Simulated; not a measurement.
# How long does r²SCAN take for BSi6?

The system is a crystal of composition BSi6. A run at the r²SCAN level (14 atoms, 12×12×12 k mesh) took 85 s, on 1 thread of an AMD EPYC 9R45 (Zen 5).

Cell: 14 atoms, space group R-3m, edges of 21.557 Å, angles of 9.9°, 18.41 Å³ per atom. Single points with forces and stress, computed with an electronic-structure code. Settings: a 12×12×12 k mesh; no spin polarisation. Hardware for each run: 1 thread of an AMD EPYC 9R45 (Zen 5).
- PBE (plane waves to 420 eV with PAW; also bands on a path, DOS and populations): 2.6 min; no gap, pressure 0.0 GPa, largest force 0.001 eV/Å
- r²SCAN (plane waves to 500 eV with PAW): 85 s; no gap, pressure −1.2 GPa, largest force 0.172 eV/Å

No cost ratio is given, since the runs differ in settings.

The r²SCAN run was launched with `dft run input.yaml --threads 1 --pin off --max-ram 2560MiB --backend cpu --events-out ev --progress --plain --runs-dir out`.

Each time is the wall time of a single run on a shared host, where other jobs can slow it. The program was a development build of December 2026, and later builds may differ in speed. Results belong to these settings; their convergence is not shown here.
